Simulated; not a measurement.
# C3H10GeSi2 at 2 levels of theory: results, times and hardware

C3H10GeSi2 (SMILES C#[C][GeH]([SiH3])[SiH2]C) has 16 atoms, and is taken here as neutral and with spin multiplicity 1. A run at the r²SCAN-D4/def2-SVP level (160 basis functions) finished in 2.1 s, on 4 threads of an Intel Xeon Platinum 8488C (Sapphire Rapids). Every run below took under ten seconds.

Neighbour distances include: Ge–Si 2.35 to 2.36 Å, Ge–C 1.91 Å, Si–C 1.90 Å, C–C 1.20 Å. Single points, run with an electronic-structure code. Each one ran with 4 threads of an Intel Xeon Platinum 8488C (Sapphire Rapids).

| Method | Basis | Energy (hartree) | Wall time | Notes |
| --- | --- | --- | --- | --- |
| r²SCAN-D4 | def2-SVP (160 functions) | −2775.59781 | 2.1 s | no search from other starts |
| HF | STO-3G (61 functions) | −2741.00007 | 0.49 s |  |

No ratio is drawn from the two times, since the runs differ in settings.

The r²SCAN-D4/def2-SVP run was launched with `dft run input.yaml --threads 4 --pin off --max-ram 7830MiB --events-out events.jsonl --progress --plain --runs-dir runs`.

Each time is the wall time of a single run on a host shared with other jobs, which makes it rough. The times of the program are those of a development build of December 2026. Unless noted, its times include a search for a lower state from other starts. The results hold for the settings shown, and need not be converged.
